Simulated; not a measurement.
# What LDA and CCSD(T) cost for C7H18AuOP

C7H18AuOP (SMILES CC[P+](CC)(CC)[Au-][O]C) has 28 atoms, and is taken here as neutral and with spin multiplicity 1. A run at the CCSD(T)/def2-TZVPP level (598 basis functions) needed 97 s, on one NVIDIA H100 GPU and 11 threads of an AMD EPYC 7R13 (Zen 3). Every run below took under five minutes.

Neighbour distances include: Au–P 2.22 Å, Au–O 1.98 Å, C–P 1.83 Å, C–O 1.39 Å. Single points, run with an electronic-structure code. Settings: core potential. Each run used one NVIDIA H100 GPU and 11 threads of an AMD EPYC 7R13 (Zen 3).

| Method | Basis | Energy (hartree) | Correlation energy (hartree) | HOMO–LUMO gap (eV) | Dipole (D) | Wall time | Notes |
| --- | --- | --- | --- | --- | --- | --- | --- |
| LDA | def2-TZVPP (598 functions) | −825.47685 | – | 3.45 | – | 2.2 s |  |
| BLYP-D4 | def2-TZVPP (598 functions) | −829.94659 | – | 3.50 | – | 2.3 s |  |
| B97M-V | def2-TZVPP (598 functions) | −829.98622 | – | 3.83 | – | 3.3 s |  |
| r²SCAN-D4 | def2-TZVPP (598 functions) | −829.93530 | – | 4.01 | 7.46 | 3.0 s | also forces |
| CAM-B3LYP-D4 | def2-TZVPP (598 functions) | −829.89147 | – | 7.74 | – | 2.6 s |  |
| HSE06-D4 | def2-TZVPP (598 functions) | −829.53443 | – | 4.81 | – | 2.5 s |  |
| PBE0-D4 | def2-TZVPP (598 functions) | −829.56486 | – | 5.57 | – | 2.5 s |  |
| PBE-QIDH | def2-TZVPP (598 functions) | −829.29618 | – | – | – | 3.5 s | 13 frozen orbitals |
| MP2 | def2-QZVPP (1154 functions) | −828.64350 | −2.49478 | – | – | 7.0 s | 13 frozen orbitals |
| RPA@PBE | def2-TZVPP (598 functions) | −829.57633 | −3.58111 | – | – | 4.4 s | 13 frozen orbitals |
| CCSD(T) | def2-TZVPP (598 functions) | −828.55621 | −2.43563 | – | – | 97 s | 13 frozen orbitals |

No ratio to LDA/def2-TZVPP is drawn for the higher levels, because of different settings or a GPU on a shared host.

The CCSD(T)/def2-TZVPP run was launched with `dft run in.yaml --threads 11 --pin off --events-out ev --progress --plain --max-ram 110592MiB --backend cuda --devices 0, --max-vram 75GiB`.

Times are wall-clock times, each measured once on a host shared with other jobs, which makes it rough. The times of the program are those of a development build of December 2026. Unless noted, its times include a search for a lower state from other starts. Results belong to these settings; their convergence is not shown here.
